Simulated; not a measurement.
SiH5SOF: results and run times by method

SiH5SOF has 9 atoms, and is taken here as neutral and with spin multiplicity 1. A run at the CCSD(T)/def2-TZVPP level (216 basis functions) took 89 s, on 4 threads of an Intel Xeon at 2.5 GHz. Every run below took under five minutes.

Neighbour distances include: Si–S 2.40 Å, Si–F 1.95 Å, Si–O 1.64 Å, S–H 1.34 to 1.51 Å. The geometry comes from a search for a transition state. Single points, run with an electronic-structure code. Each one ran with 4 threads of an Intel Xeon at 2.5 GHz.

Method     Basis                       Energy (hartree)  Correlation energy (hartree)  HOMO–LUMO gap (eV)  Wall time  Notes
BLYP-D4    def2-TZVPP (216 functions)  −865.89065        –                             –                   3.2 s
PBE-D4     def2-TZVPP (216 functions)  −865.41688        –                             –                   3.3 s
B97M-V     def2-TZVPP (216 functions)  −865.66802        –                             –                   11 s
r²SCAN-D4  def2-TZVPP (216 functions)  −865.78000        –                             –                   6.5 s
HF         STO-3G (33 functions)       −853.46851        –                             –                   0.31 s
B3LYP-D4   def2-TZVPP (216 functions)  −865.95978        –                             –                   4.3 s
PBE0-D4    def2-TZVPP (216 functions)  −865.47253        –                             8.13                5.5 s
ωB97M-V    def2-TZVPP (216 functions)  −865.80556        –                             –                   12 s
B2PLYP     def2-TZVPP (216 functions)  −865.55403        –                             –                   8.1 s      12 frozen orbitals
MP2        def2-QZVPP (404 functions)  −864.74526        −0.91753                      –                   31 s       12 frozen orbitals
RPA@PBE    def2-TZVPP (216 functions)  −865.09624        −1.36041                      –                   7.0 s      12 frozen orbitals
CCSD(T)    def2-TZVPP (216 functions)  −864.70866        −0.90988                      –                   89 s       12 frozen orbitals

On like hardware and at like settings, B2PLYP/def2-TZVPP took about 2.4 times as long as PBE-D4/def2-TZVPP, RPA@PBE/def2-TZVPP about 2.1 times and CCSD(T)/def2-TZVPP about 27 times. No ratio to PBE-D4/def2-TZVPP is drawn for MP2/def2-QZVPP, since the runs differ in settings.

The CCSD(T)/def2-TZVPP run was launched with:
    dft run in.yaml --threads 4 --pin off --events-out ev --progress --plain --max-ram 9574MiB

Each time is the wall time of a single run on a host shared with other jobs, which makes it rough. The times of the program are those of a development build of December 2026. Unless noted, its times include a search for a lower state from other starts. The results hold for the settings shown, and need not be converged.
